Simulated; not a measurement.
# CH4FMgNO: results and run times by method

CH4FMgNO (SMILES C=[NH+][Mg-]([OH])[F]) has 9 atoms, and is taken here as neutral and with spin multiplicity 1. A run at the CCSD(T)/def2-SVP level (94 basis functions) took 12 s, on 2 threads of an Arm Neoverse V1. Every run below took under a minute.

Neighbour distances include: Mg–F 1.78 Å, Mg–O 1.83 Å, Mg–N 2.14 Å, C–N 1.27 Å. Single points, run with an electronic-structure code. Each run used 2 threads of an Arm Neoverse V1.

| Method | Basis | Energy (hartree) | Correlation energy (hartree) | HOMO–LUMO gap (eV) | Dipole (D) | Wall time | Notes |
| --- | --- | --- | --- | --- | --- | --- | --- |
| PBE0 | def2-TZVPD (225 functions) | −470.24989 | – | 5.46 | 5.61 | 7.5 s | also forces |
| MP2 | def2-TZVPP (212 functions) | −469.87136 | −1.07596 | – | – | 4.2 s | 5 frozen orbitals |
| CCSD(T) | def2-SVP (94 functions) | −469.16544 | −0.76847 | – | – | 12 s | 5 frozen orbitals |

No ratio to PBE0/def2-TZVPD is drawn for MP2/def2-TZVPP or CCSD(T)/def2-SVP, since the runs differ in settings.

Another geometry was used too. Neighbour distances include: Mg–F 1.71 Å, Mg–O 1.74 Å, Mg–N 2.05 Å, C–N 1.25 Å. Single point, run with an electronic-structure code. Settings: def2-SVP (94 functions); no search from other starts. r²SCAN-D4 took 2.0 s on 2 threads of an Arm Neoverse V1. Result: energy −470.07331 hartree.

The CCSD(T)/def2-SVP run was launched with `dft run input.yaml --threads 2 --pin off --max-ram 4350MiB --events-out events.jsonl --progress --plain --runs-dir runs`.

Times are wall-clock times, each measured once on a host shared with other jobs, which makes it rough. The times of the program are those of a development build of December 2026. Unless noted, its times include a search for a lower state from other starts. Results belong to these settings; their convergence is not shown here.
